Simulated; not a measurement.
The cost of calculations on SnH4

SnH4 has 5 atoms, and is taken here with a charge of −1 and with spin multiplicity 2. A run at the CCSDT(Q)/def2-TZVPD level (92 basis functions) took 38 s, on one NVIDIA H100 GPU and 2 threads of an AMD EPYC 7R13 (Zen 3).

Neighbour distances: Sn–H 1.76 Å. The geometry need not be a minimum. Single points, computed with an electronic-structure code. Settings: def2-TZVPD (92 functions); core potential.

Method          Energy (hartree)  Correlation energy (hartree)  Wall time  Hardware                                            Notes
LDA             −216.25162        –                             3.4 s      1 thread, AMD EPYC 7R13 (Zen 3)                     unrestricted
PBE             −216.61897        –                             6.5 s      1 thread, AMD EPYC 7R13 (Zen 3)                     unrestricted
r²SCAN          −216.70713        –                             14 s       1 thread, AMD EPYC 7R13 (Zen 3)                     unrestricted
HF              −215.58424        –                             1.5 s      1 thread, AMD EPYC 7R13 (Zen 3)                     unrestricted
B3LYP           −216.71678        –                             12 s       1 thread, AMD EPYC 7R13 (Zen 3)                     unrestricted
PBE0            −216.62975        –                             2.7 s      1 thread, AMD EPYC 7R13 (Zen 3)                     unrestricted
ωB97M-V         −216.55522        –                             12 s       1 thread, AMD EPYC 7R13 (Zen 3)                     unrestricted
B2PLYP          −216.33551        –                             3.7 s      1 thread, AMD EPYC 7R13 (Zen 3)                     9 frozen orbitals; unrestricted
RPA@PBE         −215.85693        −0.29907                      11 s       1 thread, AMD EPYC 7R13 (Zen 3)                     9 frozen orbitals; unrestricted
SC-NEVPT2(3,3)  −215.71582        –                             6.5 s      1 × NVIDIA H100 + 2 threads, AMD EPYC 7R13 (Zen 3)  frozen core; restricted open-shell
CCSD(T)         −215.75327        −0.16903                      21 s       1 thread, AMD EPYC 7R13 (Zen 3)                     9 frozen orbitals; unrestricted
CCSDT(Q)        −215.75444        −0.17020                      38 s       1 × NVIDIA H100 + 2 threads, AMD EPYC 7R13 (Zen 3)  9 frozen orbitals; unrestricted

No ratio to PBE is drawn for the higher levels, because of different hardware or settings or searches for a lower state. The highest filled level lies above zero in at least one run, where the extra charge is then held only by the finite basis. CCSDT(Q) lies 1.17 millihartree below CCSD(T).

Another geometry was used too. Neighbour distances: Sn–H 1.64 Å. Single points, computed with an electronic-structure code. Settings: STO-3G (31 functions); unrestricted. Each run used 1 thread of an Arm Neoverse V1.

Method   Energy (hartree)  Correlation energy (hartree)  Wall time  Notes
PBE      −5966.68758       –                             14 s
MP2      −5965.17790       −0.03184                      2.0 s      18 frozen orbitals
full CI  −5965.19796       –                             4.5 s      18 frozen orbitals

No ratio to PBE is drawn for MP2 or full CI, because of searches for a lower state.

The CCSDT(Q)/def2-TZVPD run was launched with:
    dft run in.yaml --threads 2 --pin off --events-out ev --progress --plain --max-ram 24576MiB --backend cuda --devices 0, --max-vram 18GiB

Each time is the wall time of a single run on a host shared with other jobs, which makes it rough. Other jobs may have used the GPU too. The program was a development build of December 2026, and later builds may differ in speed. Unless noted, its times include a search for a lower state from other starts. Results belong to these settings; their convergence is not shown here.
